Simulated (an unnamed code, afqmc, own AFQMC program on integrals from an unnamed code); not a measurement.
# Timings for Ga2H2: PBE, CCSDTQ and more

Ga2H2 has 4 atoms, and is taken here as neutral and with spin multiplicity 3, which need not be its ground state. A run at the CCSDTQ/cc-pVDZ level (64 basis functions) took 52 s in the unnamed code, on one NVIDIA H100 GPU and 2 threads of an AMD EPYC 7R13 (Zen 3).

Neighbour distances: Ga–Ga 2.48 Å, Ga–H 1.56 Å. Single points, run with the unnamed code. Settings: unrestricted.

| Method | Basis | Energy (hartree) | Correlation energy (hartree) | Dipole (D) | Wall time | Hardware | Notes |
| --- | --- | --- | --- | --- | --- | --- | --- |
| PBE | cc-pVTZ (114 functions) | −3850.33101 | – | – | 7.0 s | 1 × NVIDIA H100 + 2 threads, AMD EPYC 7R13 (Zen 3) |  |
| r²SCAN | cc-pVTZ (114 functions) | −3850.89492 | – | 1.12 | 7.0 s | 1 × NVIDIA H100 + 2 threads, AMD EPYC 7R13 (Zen 3) | also forces |
| HF | cc-pVTZ (114 functions) | −3847.69187 | – | – | 9.0 s | 1 thread, AMD EPYC 7R13 (Zen 3) |  |
| B3LYP | cc-pVTZ (114 functions) | −3851.02432 | – | – | 3.5 s | 1 × NVIDIA H100 + 2 threads, AMD EPYC 7R13 (Zen 3) |  |
| PBE0 | cc-pVTZ (114 functions) | −3850.41106 | – | 1.08 | 6.0 s | 1 × NVIDIA H100 + 2 threads, AMD EPYC 7R13 (Zen 3) | also forces |
| ωB97M-V | cc-pVTZ (114 functions) | −3850.69885 | – | 1.05 | 8.0 s | 1 × NVIDIA H100 + 2 threads, AMD EPYC 7R13 (Zen 3) | also forces |
| B2PLYP | cc-pVTZ (114 functions) | −3850.08448 | – | – | 6.0 s | 1 × NVIDIA H100 + 2 threads, AMD EPYC 7R13 (Zen 3) | 28 frozen orbitals |
| RPA@PBE | cc-pVTZ (114 functions) | −3847.92117 | −0.27716 | – | 8.0 s | 1 × NVIDIA H100 + 2 threads, AMD EPYC 7R13 (Zen 3) | 28 frozen orbitals |
| CCSD(T) | cc-pVTZ (114 functions) | −3847.84223 | −0.15035 | – | 21 s | 1 × NVIDIA H100 + 2 threads, AMD EPYC 7R13 (Zen 3) | 28 frozen orbitals; also forces |
| CCSDT(Q) | cc-pVTZ (114 functions) | −3847.84366 | −0.15178 | – | 17 s | 1 × NVIDIA H100 + 2 threads, AMD EPYC 7R13 (Zen 3) | 28 frozen orbitals |
| CCSDTQ | cc-pVDZ (64 functions) | −3847.68250 | −0.13316 | – | 52 s | 1 × NVIDIA H100 + 2 threads, AMD EPYC 7R13 (Zen 3) | 28 frozen orbitals |

No ratio to PBE/cc-pVTZ is drawn for the higher levels, because of different settings or searches for a lower state. CCSDT(Q)/cc-pVTZ lies 1.43 millihartree below CCSD(T)/cc-pVTZ.

The geometry is the same as above. Single point, computed with afqmc (an in-house AFQMC program). Settings: cc-pVDZ (64 functions); unrestricted; 8 correlated electrons; integrals made beforehand. AFQMC/HF (phaseless, with the HF trial state; statistical error 1.12 millihartree) result: energy −3847.68147 hartree.

The CCSDTQ/cc-pVDZ run was launched with `dft run in.yaml --threads 2 --pin off --events-out ev --progress --plain --max-ram 24576MiB --backend cuda --devices 0, --max-vram 18GiB`.

Times are wall-clock times, each measured once on a shared host, where other jobs can slow it. Other jobs may have used the GPU too. The times of the unnamed code are those of a development build of December 2026. Unless noted, its times include a search for a lower state from other starts. Results belong to these settings; their convergence is not shown here.
